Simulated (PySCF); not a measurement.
# GeHBr4 at 2 levels of theory: results, times and hardware

GeHBr4 (SMILES [Br][GeH-]([Br])([Br])[Br]) has 6 atoms, and is taken here with a charge of −1 and with spin multiplicity 1. An NMR calculation at the PBE0/pcSseg-1 level (210 basis functions) needed 83 s in PySCF, on 1 thread of an Arm Neoverse N1.

Neighbour distances: Ge–Br 2.42 to 2.45 Å, Ge–H 1.55 Å. NMR calculation, computed with PySCF 2.14.0 (with in-house routines). Settings: pcSseg-1 (210 functions); density fitting. PBE0 took 83 s on 1 thread of an Arm Neoverse N1. Result: mean H shielding 22.70 ppm, HOMO–LUMO gap 5.04 eV.

The geometry is the same as above. Single point, run with PySCF 2.14.0 (with in-house routines). Settings: ma-def2-TZVP (266 functions); density fitting; continuum solvent, dichloromethane. ωB97X-D3(BJ) took 50 s on 1 thread of an Arm Neoverse N1. Result: energy −12374.16025 hartree, HOMO–LUMO gap 9.10 eV.

Each time is the wall time of a single run on a shared host, where other jobs can slow it. The results hold for the settings shown, and need not be converged.
